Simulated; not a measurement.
# B6H6S: results and run times by method

B6H6S has 13 atoms, and is taken here as neutral and with spin multiplicity 1. A run at the CCSD(T)/def2-SVP level (132 basis functions) finished in 12 s, on 4 threads of an Arm Neoverse V1, building on an earlier run. Every run below took under a minute.

Neighbour distances: B–S 1.85 to 2.12 Å, B–B 1.64 to 1.91 Å, B–H 1.20 Å. Single points, computed with an electronic-structure code. Settings: no search from other starts; started from an earlier run. Each run used 4 threads of an Arm Neoverse V1.

| Method | Basis | Energy (hartree) | Correlation energy (hartree) | HOMO–LUMO gap (eV) | Dipole (D) | Wall time | Notes |
| --- | --- | --- | --- | --- | --- | --- | --- |
| PBE-D4 | def2-TZVP (259 functions) | −550.60794 | – | 3.91 | 2.10 | 3.9 s | also forces |
| r²SCAN-D4 | def2-TZVP (259 functions) | −550.89250 | – | 4.29 | – | 6.0 s |  |
| HF | def2-TZVP (259 functions) | −549.17064 | – | 11.97 | – | 2.5 s |  |
| PBE0-D4 | def2-TZVP (259 functions) | −550.68095 | – | 5.93 | – | 5.0 s |  |
| r²SCANh-D4 | def2-TZVP (259 functions) | −550.88925 | – | 5.03 | – | 7.5 s |  |
| ωB97X-V | def2-TZVP (259 functions) | −550.92254 | – | 10.30 | – | 11 s |  |
| MP2 | def2-TZVP (259 functions) | −550.00891 | −0.83827 | – | – | 4.2 s | 11 frozen orbitals |
| CCSD(T) | def2-SVP (132 functions) | −549.66822 | −0.79013 | – | – | 12 s | 11 frozen orbitals |

No ratio to PBE-D4/def2-TZVP is drawn for the higher levels, since the runs differ in settings.

The CCSD(T)/def2-SVP run was launched with `dft run in.yaml --threads 4 --pin off --events-out ev --progress --plain --max-ram 4787MiB`.

Times are wall-clock times, each measured once on a shared host, where other jobs can slow it. The times of the program are those of a development build of December 2026. Results belong to these settings; their convergence is not shown here.
